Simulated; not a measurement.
# Timings for InC63: r²SCAN and HSE06

The system is a supercell of composition InC63 with a charge of −1 per cell. A run at the HSE06 level (64 atoms, 1×1×1 shifted k mesh) took 46 s, on 7 threads of an Arm Neoverse V2. Every run below took under a minute.

Cell: 64 atoms, edges of 7.108 Å, angles of 90°, 5.61 Å³ per atom. Single points with forces, populations and analysis of states, computed with an electronic-structure code. Settings: a 1×1×1 shifted k mesh; no spin polarisation; symmetry off. Each run used 7 threads of an Arm Neoverse V2.

| Method | Basis | Gap (eV) | Largest force (eV/Å) | Wall time |
| --- | --- | --- | --- | --- |
| r²SCAN | PAW, 500 eV | 4.00 | 0.210 | 11 s |
| HSE06 | PAW, 420 eV | – | 0.171 | 46 s |

No cost ratio is given, since the runs differ in settings. At one k point in this cell, the results of HSE06 may be off.

The HSE06 run was launched with `dft run in.yaml --threads 7 --pin off --max-ram 13300MiB --runs-dir r --events-out ev --progress --plain`.

Each time is the wall time of a single run on a host shared with other jobs, which makes it rough. The program was a development build of December 2026, and later builds may differ in speed. Gaps lie between the cell's highest filled and lowest empty level on the k mesh. The 1×1×1 mesh is coarse, and a denser one would cost more. Results belong to these settings; their convergence is not shown here.
